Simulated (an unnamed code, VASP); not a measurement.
# What HSE06 cost for Pd2Ge

The system is a crystal of composition Pd2Ge. A run at the HSE06 level (6 atoms, 3×3×2 k mesh) finished in 37 min in VASP, with 1 MPI rank on an Intel Xeon Platinum 8375C (Ice Lake).

Starting cell: 6 atoms, space group P6_3/mmc, edges of 4.192, 4.192 and 5.308 Å, angles of 90°, 90° and 120°, 13.47 Å³ per atom. Relaxation of cell and atoms, computed with the unnamed code. Settings: plane waves to 500 eV with PAW; a 6×6×4 k mesh; no spin polarisation; r²SCAN. Result: relaxed volume 14.88 Å³/atom, no gap.

Another cell: 6 atoms, space group P6_3/mmc, edges of 4.366, 4.366 and 5.349 Å, angles of 90°, 90° and 120°, 14.72 Å³ per atom. Single point with forces, stress and fields on a grid, run with VASP 6.6.1. Settings: plane waves to 410 eV with PAW (Ge_d, Pd); a 3×3×2 k mesh; no spin polarisation. HSE06 took 37 min with 1 MPI rank on an Intel Xeon Platinum 8375C (Ice Lake). Result: no gap, pressure 0.1 GPa.

The time of HSE06 includes a first step with PBE, which took 22 s.

Each step of the HSE06 run was launched with `mpirun -np 1 vasp_std > vasp.out`.

Each time is the wall time of a single run on a shared host, where other jobs can slow it. The 3×3×2 mesh is coarse, and a denser one would cost more. Results belong to these settings; their convergence is not shown here.
